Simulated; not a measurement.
# What PBE and PBE0 cost for C12

C12 (SMILES [C]=C=C=C=C=C=C=C=C=C=C=[C]) has 12 atoms, and is taken here as neutral and with spin multiplicity 3, which need not be its ground state. A geometry optimisation at the PBE0-D4/def2-TZVP level (372 basis functions) took 1.9 min, on 4 threads of an Intel Xeon Platinum 8375C (Ice Lake).

Neighbour distances at the start: C–C 1.29 to 1.31 Å. Geometry optimisations, computed with an electronic-structure code. Settings: unrestricted.
- PBE-D4 (def2-SVP, 168 functions): 1.7 min on 4 threads of an Arm Neoverse N1; energy −455.88193 hartree, dipole 0.00 D
- HF (6-31G*, 180 functions): 15 min on 4 threads of an Arm Neoverse N1; energy −453.95884 hartree, dipole 3.81 D
- PBE0-D4 (def2-TZVP, 372 functions): 1.9 min on 4 threads of an Intel Xeon Platinum 8375C (Ice Lake); energy −456.33582 hartree, dipole 0.00 D

No ratio to PBE-D4/def2-SVP is drawn for PBE0-D4/def2-TZVP, since the runs differ in hardware and settings. ⟨S²⟩ of the unrestricted determinant reaches 5.68, against 2.00 for a pure spin state.

The PBE0-D4/def2-TZVP run was launched with `dft run input.yaml --threads 4 --pin off --max-ram 10240MiB --backend cpu --events-out ev --progress --plain --runs-dir out`.

Times are wall-clock times, each measured once on a shared host, where other jobs can slow it. The program was a development build of December 2026, and later builds may differ in speed. Unless noted, its times include a search for a lower state from other starts. The results hold for the settings shown, and need not be converged.
